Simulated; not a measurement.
# What HF and r²SCAN cost for C3H8AlK

C3H8AlK has 13 atoms, and is taken here as neutral and with spin multiplicity 1. A run at the r²SCAN-D4/def2-SVP level (124 basis functions) finished in 5.7 s, on 2 threads of an Arm Neoverse N1. Every run below took under ten seconds.

Neighbour distances include: K–Al 3.06 Å, K–C 2.84 to 3.11 Å, Al–C 2.04 Å, C–C 1.21 to 1.42 Å. No bond of normal length joins C3H6AlK, H and H, which come within 0.81 Å. Single points, run with an electronic-structure code. Each one ran with 2 threads of an Arm Neoverse N1.

| Method | Basis | Energy (hartree) | Wall time | Notes |
| --- | --- | --- | --- | --- |
| r²SCAN-D4 | def2-SVP (124 functions) | −961.02008 | 5.7 s | no search from other starts |
| HF | STO-3G (45 functions) | −948.82192 | 0.38 s |  |

No cost ratio is given, since the runs differ in settings.

The r²SCAN-D4/def2-SVP run was launched with `dft run input.yaml --threads 2 --pin off --max-ram 4350MiB --events-out events.jsonl --progress --plain --runs-dir runs`.

Each time is the wall time of a single run on a shared host, where other jobs can slow it. The program was a development build of December 2026, and later builds may differ in speed. Unless noted, its times include a search for a lower state from other starts. The results hold for the settings shown, and need not be converged.
